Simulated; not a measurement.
# C2HMgN: results and run times by method

C2HMgN has 5 atoms, and is taken here as neutral and with spin multiplicity 1. A run at the r²SCAN-D4/def2-SVP level (65 basis functions) finished in 1.4 s, on 1 thread of an Arm Neoverse V2.

Neighbour distances include: Mg–N 1.98 Å, Mg–C 2.70 Å, C–N 1.37 to 1.46 Å, C–C 1.34 Å. Single points, computed with an electronic-structure code. Hardware for each run: 1 thread of an Arm Neoverse V2.

| Method | Basis | Energy (hartree) | Wall time | Notes |
| --- | --- | --- | --- | --- |
| r²SCAN-D4 | def2-SVP (65 functions) | −331.17600 | 1.4 s | no search from other starts |
| HF | STO-3G (25 functions) | −325.96664 | 0.10 s |  |

No ratio is drawn from the two times, since the runs differ in settings.

The r²SCAN-D4/def2-SVP run was launched with `dft run input.yaml --threads 1 --pin off --max-ram 2610MiB --events-out events.jsonl --progress --plain --runs-dir runs`.

Times are wall-clock times, each measured once on a shared host, where other jobs can slow it. The times of the program are those of a development build of December 2026. Unless noted, its times include a search for a lower state from other starts. The results hold for the settings shown, and need not be converged.
